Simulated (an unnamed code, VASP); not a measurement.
# RuAl: PBEsol and r²SCAN

The system is a crystal of composition RuAl. A relaxation of cell and atoms at the r²SCAN level (2 atoms, 16×16×10 k mesh) finished in 79 s in the unnamed code, on 1 thread of a virtual AMD Turin (Zen 5).

Starting cell: 2 atoms, space group P4/mmm, edges of 2.714, 2.714 and 3.928 Å, angles of 90°, 14.47 Å³ per atom. Relaxation of cell and atoms, computed with the unnamed code. Settings: plane waves to 500 eV with PAW; a 16×16×10 k mesh; no spin polarisation. r²SCAN took 79 s on 1 thread of a virtual AMD Turin (Zen 5). Result: relaxed volume 13.26 Å³/atom, no gap.

Starting cell: 2 atoms, space group P4/mmm, edges of 2.700, 2.700 and 3.904 Å, angles of 90°, 14.23 Å³ per atom. Relaxation of cell and atoms, computed with VASP 6.6.1. Settings: plane waves to 600 eV with PAW (Al, Ru_pv); a 16×16×12 k mesh; no spin polarisation; PBEsol. Result: relaxed volume 13.18 Å³/atom, no gap.

A busy host probably lengthened the run of PBEsol.

The r²SCAN run was launched with `dft run input.yaml --threads 1 --pin off --max-ram 2560MiB --backend cpu --events-out ev --progress --plain --runs-dir out`.

Each time is the wall time of a single run on a host shared with other jobs, which makes it rough. The unnamed code was a development build of December 2026, and later builds may differ in speed. Results belong to these settings; their convergence is not shown here.
